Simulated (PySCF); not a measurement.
# C3H11O4Yb at 2 levels of theory: results, times and hardware

C3H11O4Yb has 19 atoms, and is taken here with a charge of −1 and with spin multiplicity 1. A run at the TPSS level (184 basis functions) needed 25 s in PySCF, on 4 threads of an Arm Neoverse V1, building on an earlier run. Every run below took under a minute.

Neighbour distances include: Yb–O 2.21 to 2.69 Å, C–O 1.35 Å, Yb–H 2.70 Å, O–H 0.97 Å. Single points with forces, computed with PySCF 2.14.0. Settings: Yb lcecp-0-SVP with ECP60, O def2-SVP, C def2-SVP, H def2-SVP (184 functions); density fitting; 14 f electrons in the core, outside the multiplicity; started from an earlier run. Hardware for each run: 4 threads of an Arm Neoverse V1.

| Method | Energy (hartree) | HOMO–LUMO gap (eV) | Wall time |
| --- | --- | --- | --- |
| BLYP | −454.49905 | 3.18 | 15 s |
| TPSS | −454.71583 | 3.56 | 25 s |

No ratio is drawn from the two times, because of a start from an earlier run.

The TPSS run was launched with `OMP_NUM_THREADS=4 python run.py`.

Times are wall-clock times, each measured once on a host shared with other jobs, which makes it rough. The results hold for the settings shown, and need not be converged.
